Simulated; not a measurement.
# Ga48AsO71 at 2 levels of theory: results, times and hardware

The system is a supercell of composition Ga48AsO71 with a charge of −1 per cell. A relaxation of the atoms at the HSE06 level (120 atoms, 1×1×1 shifted k mesh) took 98 s, on one NVIDIA GB200 GPU and 8 threads of an Arm Neoverse V2. Every run below took under five minutes.

Starting cell: 120 atoms, edges of 12.277, 9.142 and 11.621 Å, angles of 90°, 103.7° and 90°, 10.56 Å³ per atom. Relaxation of the atoms, computed with an electronic-structure code. Further output: populations and analysis of states. Settings: plane waves to 420 eV with PAW; a 1×1×1 shifted k mesh; no spin polarisation; symmetry off. HSE06 took 98 s on one NVIDIA GB200 GPU and 8 threads of an Arm Neoverse V2. Result: gap 2.63 eV.

Starting cell: 120 atoms, edges of 12.277, 9.142 and 11.621 Å, angles of 90°, 103.7° and 90°, 10.56 Å³ per atom. Its atoms' positions may differ from those above. Relaxation of the atoms, computed with an electronic-structure code. Further output: populations. Settings: plane waves to 420 eV with PAW; a 1×1×1 shifted k mesh; no spin polarisation; symmetry off. PBEsol took 12 s on one NVIDIA GB200 GPU and 8 threads of an Arm Neoverse V2. Result: gap 1.47 eV.

The HSE06 run was launched with `dft run in.yaml --threads 8 --pin off --max-ram 118750MiB --runs-dir r --events-out ev --progress --plain --backend cuda --devices 0, --max-vram 170GiB`.

Times are wall-clock times, each measured once on a host shared with other jobs, which makes it rough. Other jobs may have used the GPU too. The times of the program are those of a development build of December 2026. Gaps lie between the cell's highest filled and lowest empty level on the k mesh. Results belong to these settings; their convergence is not shown here.
